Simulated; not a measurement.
# The cost of calculations on Si2N2H7Cl

Si2N2H7Cl (SMILES NN([SiH3])[SiH2]Cl) has 12 atoms, and is taken here as neutral and with spin multiplicity 1. A run at the CCSD(T)/def2-SVP level (117 basis functions) finished in 7.8 s, on 2 threads of an Intel Xeon Platinum 8488C (Sapphire Rapids). Every run below took under ten seconds.

Neighbour distances include: Si–Cl 2.10 Å, Si–N 1.74 to 1.77 Å, N–N 1.44 Å, Si–H 1.50 to 1.51 Å. Single points, run with an electronic-structure code. Each run used 2 threads of an Intel Xeon Platinum 8488C (Sapphire Rapids).

| Method | Basis | Energy (hartree) | Correlation energy (hartree) | Wall time | Notes |
| --- | --- | --- | --- | --- | --- |
| MP2 | def2-TZVPP (286 functions) | −1151.34030 | −0.86322 | 7.2 s | 17 frozen orbitals |
| CCSD(T) | def2-SVP (117 functions) | −1150.73119 | −0.75451 | 7.8 s | 17 frozen orbitals |

No cost ratio is given, since the runs differ in settings.

Another geometry was used too. Neighbour distances include: Si–Cl 2.02 Å, Si–N 1.73 to 1.74 Å, N–N 1.44 Å, Si–H 1.45 to 1.46 Å. Single point, run with an electronic-structure code. Settings: def2-SVP (117 functions); no search from other starts. r²SCAN-D4 took 1.6 s on 2 threads of an Intel Xeon Platinum 8488C (Sapphire Rapids). Result: energy −1152.38445 hartree, HOMO–LUMO gap 6.13 eV.

The CCSD(T)/def2-SVP run was launched with `dft run input.yaml --threads 2 --pin off --max-ram 5220MiB --events-out events.jsonl --progress --plain --runs-dir runs`.

Times are wall-clock times, each measured once on a shared host, where other jobs can slow it. The times of the program are those of a development build of December 2026. Unless noted, its times include a search for a lower state from other starts. Results belong to these settings; their convergence is not shown here.
